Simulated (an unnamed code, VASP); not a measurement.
# How long does HSE06 take for LiSi23HO48?

The system is a supercell of composition LiSi23HO48 with a charge of −2 per cell. A run at the HSE06 level (73 atoms, 1×1×1 k mesh) finished in 11 min in VASP, on one NVIDIA H100 GPU and 4 MPI ranks on an AMD EPYC 7R13 (Zen 3).

Cell: 73 atoms, edges of 10.042, 10.042 and 11.019 Å, angles of 90°, 90° and 120°, 13.18 Å³ per atom. Single points with forces and stress, computed with VASP 6.6.1. Settings: a 1×1×1 k mesh; no spin polarisation.

| Method | Basis | Largest force (eV/Å) | Wall time | Hardware | Notes |
| --- | --- | --- | --- | --- | --- |
| PBE | PAW (H, Li_sv, O, Si), 650 eV | 0.112 | 7.4 min | 1 MPI rank, Intel Xeon |  |
| r²SCAN | PAW (H, Li_sv, O, Si), 720 eV | 0.431 | 33 min | 1 MPI rank, Intel Xeon |  |
| HSE06 | PAW (H, Li_sv, O, Si), 650 eV | 0.618 | 11 min | 1 × NVIDIA H100 + 4 MPI ranks, AMD EPYC 7R13 (Zen 3) | PRECFOCK = Fast |

No ratio to PBE is drawn for r²SCAN or HSE06, since the runs differ in hardware or settings. The times of r²SCAN and HSE06 include a first step with PBE, which took 12 min and 2.8 min. A busy host probably lengthened the run of HSE06.

The cell is the same as above. Single points with forces, computed with the unnamed code. Settings: a 1×1×1 k mesh; no spin polarisation. Each one ran with 8 threads of an Intel Xeon 6975P-C (Granite Rapids).

| Method | Basis | Gap (eV) | Largest force (eV/Å) | Notes |
| --- | --- | --- | --- | --- |
| PBE | PAW (an earlier set), 420 eV | 3.86 | 0.024 | started from an earlier run |
| r²SCAN | PAW (an earlier set), 500 eV | 4.42 | 0.519 |  |
| HSE06 | PAW (an earlier set), 420 eV | 5.55 | 0.710 | started from an earlier run; also populations and analysis of states |

No ratio to PBE is drawn for r²SCAN or HSE06, since the runs differ in settings. From PBE to HSE06 the gap goes from 3.86 to 5.55 eV.

Each step of the HSE06 (VASP) run was launched with `mpirun -np 4 vasp_gam > vasp.out`.

Each time is the wall time of a single run on a host shared with other jobs, which makes it rough. Other jobs may have used the GPU too. The unnamed code was a development build of December 2026. Gaps lie between the cell's highest filled and lowest empty level on the k mesh. The 1×1×1 mesh is coarse, and a denser one would cost more. The results hold for the settings shown, and need not be converged.
